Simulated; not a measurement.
# The cost of calculations on Si17H24

Si17H24 has 41 atoms, and is taken here as neutral and with spin multiplicity 3, which need not be its ground state. A run at the PBE0-D4/def2-TZVP level (773 basis functions) took 34 s, on one NVIDIA H100 GPU and 2 threads of an AMD EPYC 7R13 (Zen 3). Every run below took under a minute.

Neighbour distances: Si–Si 2.35 to 2.36 Å, Si–H 1.51 Å. Single points, run with an electronic-structure code. Settings: def2-TZVP (773 functions); unrestricted; no search from other starts; density fitting. Hardware for each run: one NVIDIA H100 GPU and 2 threads of an AMD EPYC 7R13 (Zen 3).

| Method | Energy (hartree) | Wall time | Notes |
| --- | --- | --- | --- |
| PBE-D4 | −4933.54218 | 27 s | started from an earlier run |
| PBE0-D4 | −4934.01079 | 34 s |  |

No ratio is drawn from the two times, since the runs differ in settings. A busy host probably lengthened the runs of PBE-D4 and PBE0-D4.

The PBE0-D4 run was launched with `dft run in.yaml --threads 2 --pin off --events-out ev --progress --plain --max-ram 32768MiB --backend cuda --devices 0, --max-vram 18GiB`.

Times are wall-clock times, each measured once on a host shared with other jobs, which makes it rough. Other jobs may have used the GPU too. The program was a development build of December 2026, and later builds may differ in speed. Results belong to these settings; their convergence is not shown here.
